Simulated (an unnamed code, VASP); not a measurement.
# Timings for NaAl3: PBE, PBEsol0 and more

The system is a crystal of composition NaAl3. A run at the PBEsol0 level (4 atoms, 5×5×5 k mesh) took 18 s in the unnamed code, on 2 threads of an AMD EPYC 9R45 (Zen 5).

Cell: 4 atoms, space group I4/mmm, edges of 5.041 Å, angles of 128.6°, 128.6° and 75.7°, 19.05 Å³ per atom. Single points with forces and stress, run with the unnamed code. Settings: no spin polarisation.

| Method | Basis | k mesh | Gap (eV) | Pressure (GPa) | Wall time | Hardware | Notes |
| --- | --- | --- | --- | --- | --- | --- | --- |
| PBE | PAW, 420 eV | 9×9×9 | none | −0.1 | 2.4 s | 2 threads, Arm Neoverse V2 |  |
| PBEsol0 | PAW, 420 eV | 5×5×5 | none | −1.6 | 18 s | 2 threads, AMD EPYC 9R45 (Zen 5) | also Bader charges and populations |
| r²SCAN0 | PAW, 500 eV | 5×5×5 | none | −1.4 | 16 s | 2 threads, AMD EPYC 9R45 (Zen 5) | also field gradients |

No ratio to PBE is drawn for PBEsol0 or r²SCAN0, since the runs differ in hardware and settings.

The cell is the same as above. Single points with forces and stress, computed with VASP 6.6.1. Settings: no spin polarisation.

| Method | Basis | k mesh | Gap (eV) | Pressure (GPa) | Hardware |
| --- | --- | --- | --- | --- | --- |
| PBE | PAW (Al, Na_pv), 520 eV | 9×9×9 | none | −0.1 | 1 MPI rank, Intel Xeon Platinum 8488C (Sapphire Rapids) |
| r²SCAN | PAW (Al, Na_pv), 550 eV | 6×6×6 | none | −1.5 | 1 MPI rank, Intel Xeon |

The PBEsol0 run was launched with `dft run input.yaml --threads 2 --pin off --max-ram 5632MiB --backend cpu --events-out ev --progress --plain --runs-dir out`.

Each time is the wall time of a single run on a host shared with other jobs, which makes it rough. The times of the unnamed code are those of a development build of December 2026. Results belong to these settings; their convergence is not shown here.
